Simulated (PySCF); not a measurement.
# How long does ωB97X take for C2H3Cl3?

C2H3Cl3 has 8 atoms, and is taken here with a charge of −1 and with spin multiplicity 2. A run at the ωB97X-D3(BJ)/ma-def2-TZVP level (211 basis functions) needed 26 s in PySCF, on 1 thread of an Arm Neoverse V2. Every run below took under a minute.

Neighbour distances: C–Cl 1.78 to 1.79 Å, C–C 1.51 Å, C–H 1.10 Å. Single points, run with PySCF 2.14.0 (with in-house routines). Settings: unrestricted; density fitting. Each run used 1 thread of an Arm Neoverse V2.
- BP86-D3(BJ) (def2-SV(P), 88 functions): 6.4 s; energy −1458.18629 hartree
- ωB97X-D3(BJ) (ma-def2-TZVP, 211 functions; continuum solvent, acetonitrile): 26 s; energy −1458.79090 hartree

No cost ratio is given, since the runs differ in settings. The highest filled level lies above zero in at least one run, where the extra charge is then held only by the finite basis.

Times are wall-clock times, each measured once on a host shared with other jobs, which makes it rough. Results belong to these settings; their convergence is not shown here.
